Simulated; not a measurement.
# Timings for LiTlTe2: PBE, HSE06 and more

The system is a crystal of composition LiTlTe2. A run at the HSE06 level (4 atoms, 4×4×4 k mesh) needed 98 s, on 4 threads of an Arm Neoverse V2. Every run below took under ten minutes.

Cell: 4 atoms, space group R3m, edges of 7.887 Å, angles of 34°, 34.17 Å³ per atom. Single points with forces and stress, run with an electronic-structure code. Settings: no spin polarisation.

| Method | Basis | k mesh | Gap (eV) | Pressure (GPa) | Largest force (eV/Å) | Wall time | Hardware | Notes |
| --- | --- | --- | --- | --- | --- | --- | --- | --- |
| PBE | PAW, 420 eV | 6×6×6 | none | 0.8 | 0.227 | 4.0 s | 4 threads, Arm Neoverse V2 | also bands on a path |
| r²SCAN | PAW, 500 eV | 6×6×6 | none | 0.0 | 0.001 | 9.1 s | 4 threads, Arm Neoverse V2 | also bands on a path and fields on a grid |
| HSE06 | PAW, 420 eV | 4×4×4 | 0.08 | −0.3 | 0.110 | 98 s | 4 threads, Arm Neoverse V2 | also bands on a path |
| PBE0 | PAW, 420 eV | 4×4×4 | 0.67 | −0.4 | 0.150 | 1.9 min | 2 threads, Arm Neoverse V2 |  |

No ratio to PBE is drawn for r²SCAN, HSE06 or PBE0, since the runs differ in hardware or settings.

The starting cell is the same as above. Relaxation of cell and atoms, computed with an electronic-structure code. Further output: fields on a grid. Settings: plane waves to 420 eV with PAW; a 4×4×4 k mesh; no spin polarisation. HSE06 took 5.2 min on 2 threads of an Arm Neoverse V2. Result: relaxed volume 33.98 Å³/atom, gap 0.09 eV.

Starting cell: 4 atoms, space group R3m, edges of 7.909 Å, angles of 34.3°, 34.94 Å³ per atom. Relaxations of cell and atoms, run with an electronic-structure code. Settings: a 6×6×6 k mesh; no spin polarisation. Hardware for each run: 2 threads of an Arm Neoverse V2.

| Method | Basis | Relaxed volume (Å³/atom) | Gap (eV) | Wall time |
| --- | --- | --- | --- | --- |
| PBEsol | PAW, 420 eV | 32.65 | none | 33 s |
| r²SCAN | PAW, 500 eV | 34.17 | none | 68 s |

No cost ratio is given, since the runs differ in settings.

The HSE06 (single point) run was launched with `dft run input.yaml --threads 4 --pin off --max-ram 4608MiB --backend cpu --events-out ev --progress --plain --runs-dir out`.

Each time is the wall time of a single run on a host shared with other jobs, which makes it rough. The times of the program are those of a development build of December 2026. Gaps are read on the k mesh, which can miss the band edges. The results hold for the settings shown, and need not be converged.
